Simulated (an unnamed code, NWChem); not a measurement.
# How long does CCSD(T) take for I3?

I3 has 3 atoms, and is taken here with a charge of −1 and with spin multiplicity 1. A run at the CCSD(T)/def2-TZVPPD level (177 basis functions) took 92 s in the unnamed code, on 4 threads of an Intel Xeon at 2.5 GHz, building on an earlier run. Every run below took under five minutes.

Neighbour distances: I–I 3.00 Å. Single points, run with the unnamed code. Settings: no search from other starts. Each one ran with 4 threads of an Intel Xeon at 2.5 GHz.

| Method | Basis | Energy (hartree) | Correlation energy (hartree) | HOMO–LUMO gap (eV) | Wall time | Notes |
| --- | --- | --- | --- | --- | --- | --- |
| LDA | def2-TZVPD (177 functions) | −892.04991 | – | 1.90 | 4.7 s | core potential; started from an earlier run |
| BLYP-D4 | def2-TZVPD (177 functions) | −893.13878 | – | 1.92 | 6.5 s | core potential; started from an earlier run |
| B97M-V | def2-TZVPD (177 functions) | −893.23703 | – | 2.41 | 13 s | core potential; started from an earlier run |
| r²SCAN-D4 | def2-TZVPD (177 functions) | −893.63972 | – | 2.22 | 8.1 s | core potential; started from an earlier run |
| HF | STO-3G (81 functions) | −20552.05771 | – | 8.16 | 3.0 s |  |
| CAM-B3LYP-D4 | def2-TZVPD (177 functions) | −893.29750 | – | 5.58 | 10 s | core potential; started from an earlier run |
| PBE0-D4 | def2-TZVPD (177 functions) | −893.33115 | – | 3.58 | 8.6 s | core potential; started from an earlier run |
| ωB97M-V | def2-TZVPD (177 functions) | −893.22499 | – | 6.99 | 19 s | core potential; started from an earlier run |
| PBE-QIDH | def2-TZVPD (177 functions) | −892.86389 | – | – | 16 s | 12 frozen orbitals; core potential; started from an earlier run |
| MP2 | def2-TZVPD (177 functions) | −891.62630 | −1.51389 | – | 10 s | 12 frozen orbitals; core potential; started from an earlier run |
| RPA@PBE | def2-TZVPD (177 functions) | −891.95056 | −1.87196 | – | 11 s | 12 frozen orbitals; core potential; started from an earlier run |
| CCSD(T) | def2-TZVPPD (177 functions) | −891.56993 | −1.45753 | – | 92 s | 12 frozen orbitals; core potential; started from an earlier run |

No ratio to LDA/def2-TZVPD is drawn for the higher levels, because of different settings or a start from an earlier run.

Neighbour distances at the start: I–I 3.00 Å. Geometry optimisations, computed with the unnamed code. Settings: core potential.

| Method | Basis | Energy (hartree) | Wall time | Hardware | Notes |
| --- | --- | --- | --- | --- | --- |
| PBE-D4 | def2-SVPD (105 functions) | −893.23743 | 3.4 s | 2 threads, Intel Xeon 6975P-C (Granite Rapids) |  |
| r²SCAN-D4 | def2-TZVPPD (177 functions) | −893.64000 | 14 s | 4 threads, Intel Xeon Platinum 8259CL (Cascade Lake) |  |
| B3LYP-D4 | def2-TZVPPD (177 functions) | −893.58545 | 13 s | 4 threads, Intel Xeon Platinum 8259CL (Cascade Lake) |  |
| B2PLYP | def2-TZVPPD (177 functions) | −892.78542 | 38 s | 4 threads, Intel Xeon Platinum 8488C (Sapphire Rapids) | 12 frozen orbitals |

No ratio to PBE-D4/def2-SVPD is drawn for r²SCAN-D4/def2-TZVPPD, B3LYP-D4/def2-TZVPPD or B2PLYP/def2-TZVPPD, since the runs differ in hardware and settings.

Another geometry was used too. Neighbour distances: I–I 2.95 to 2.96 Å. Single points, computed with NWChem 7.3.0. Each one ran with 1 thread of an Intel Xeon Platinum 8259CL (Cascade Lake).

| Method | Basis | Energy (hartree) | HOMO–LUMO gap (eV) | Notes |
| --- | --- | --- | --- | --- |
| PBE | def2-SVP (78 functions) | −893.21946 | 2.05 | core potential; also forces |
| HF | def2-SVP (78 functions) | −890.08037 | – | core potential; also forces |
| PBE0 | def2-SVP (78 functions) | −893.29372 | – | core potential; also forces |
| B2PLYP | STO-3G (81 functions) | −20557.02092 | – | 54 frozen orbitals |

With matching settings and hardware, PBE0/def2-SVP took about as long as PBE/def2-SVP. No ratio to PBE/def2-SVP is drawn for B2PLYP/STO-3G, since the runs differ in settings. The highest filled level lies above zero in at least one run, where the extra charge is then held only by the finite basis.

The CCSD(T)/def2-TZVPPD run was launched with `dft run in.yaml --threads 4 --pin off --events-out ev --progress --plain --max-ram 3916MiB`.

Times are wall-clock times, each measured once on a shared host, where other jobs can slow it. The times of the unnamed code are those of a development build of December 2026. Unless noted, its times include a search for a lower state from other starts. Results belong to these settings; their convergence is not shown here.
